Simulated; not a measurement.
# How long does CCSD(T) take for C3H7FOSi?

C3H7FOSi (SMILES C[SiH2]C(F)C=O) has 13 atoms, and is taken here as neutral and with spin multiplicity 1. A run at the CCSD(T)/def2-SVP level (123 basis functions) took 11 s, on 2 threads of an Intel Xeon 6975P-C (Granite Rapids).

Neighbour distances include: Si–C 1.88 to 1.94 Å, C–F 1.39 Å, C–O 1.21 Å, C–C 1.51 Å. Single points, computed with an electronic-structure code. Each run used 2 threads of an Intel Xeon 6975P-C (Granite Rapids).

| Method | Basis | Energy (hartree) | Correlation energy (hartree) | Wall time | Notes |
| --- | --- | --- | --- | --- | --- |
| MP2 | def2-TZVPP (295 functions) | −582.13434 | −1.10078 | 9.0 s | 10 frozen orbitals |
| CCSD(T) | def2-SVP (123 functions) | −581.53512 | −0.95387 | 11 s | 10 frozen orbitals |

No cost ratio is given, since the runs differ in settings.

Another geometry was used too. Neighbour distances include: Si–C 1.89 to 1.95 Å, C–F 1.38 Å, C–O 1.20 Å, C–C 1.47 Å. Single point, run with an electronic-structure code. Settings: def2-SVP (123 functions); no search from other starts. r²SCAN-D4 took 1.8 s on 2 threads of an Intel Xeon 6975P-C (Granite Rapids). Result: energy −582.57898 hartree, HOMO–LUMO gap 4.37 eV.

The CCSD(T)/def2-SVP run was launched with `dft run input.yaml --threads 2 --pin off --max-ram 5220MiB --events-out events.jsonl --progress --plain --runs-dir runs`.

Times are wall-clock times, each measured once on a shared host, where other jobs can slow it. The program was a development build of December 2026, and later builds may differ in speed. Unless noted, its times include a search for a lower state from other starts. The results hold for the settings shown, and need not be converged.
